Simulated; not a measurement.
# The cost of calculations on Ba16Ti16O48F

The system is a supercell of composition Ba16Ti16O48F with a charge of −1 per cell. A run at the HSE06 level (81 atoms, 1×1×1 k mesh) finished in 2.5 min, on 8 threads of an Intel Xeon Platinum 8259CL (Cascade Lake). Every run below took under five minutes.

Cell: 81 atoms, edges of 11.587, 11.587 and 11.270 Å, angles of 60.9°, 60.9° and 58.2°, 13.19 Å³ per atom. Single points with forces, run with an electronic-structure code. Settings: no spin polarisation. Hardware for each run: 8 threads of an Intel Xeon Platinum 8259CL (Cascade Lake).

| Method | Basis | k mesh | Gap (eV) | Largest force (eV/Å) | Wall time |
| --- | --- | --- | --- | --- | --- |
| PBE | PAW (an earlier set), 420 eV | 1×1×1 shifted | 2.17 | 0.106 | 18 s |
| r²SCAN | PAW (an earlier set), 500 eV | 1×1×1 | 2.40 | 0.236 | 20 s |
| HSE06 | PAW (an earlier set), 420 eV | 1×1×1 | 3.55 | 0.522 | 2.5 min |

No ratio to PBE is drawn for r²SCAN or HSE06, since the runs differ in settings.

The HSE06 run was launched with `dft run input.yaml --threads 8 --pin off --max-ram 19783MiB --backend cpu --events-out ev --progress --plain --runs-dir out`.

Each time is the wall time of a single run on a shared host, where other jobs can slow it. The times of the program are those of a development build of December 2026. Gaps lie between the cell's highest filled and lowest empty level on the k mesh. Results belong to these settings; their convergence is not shown here.
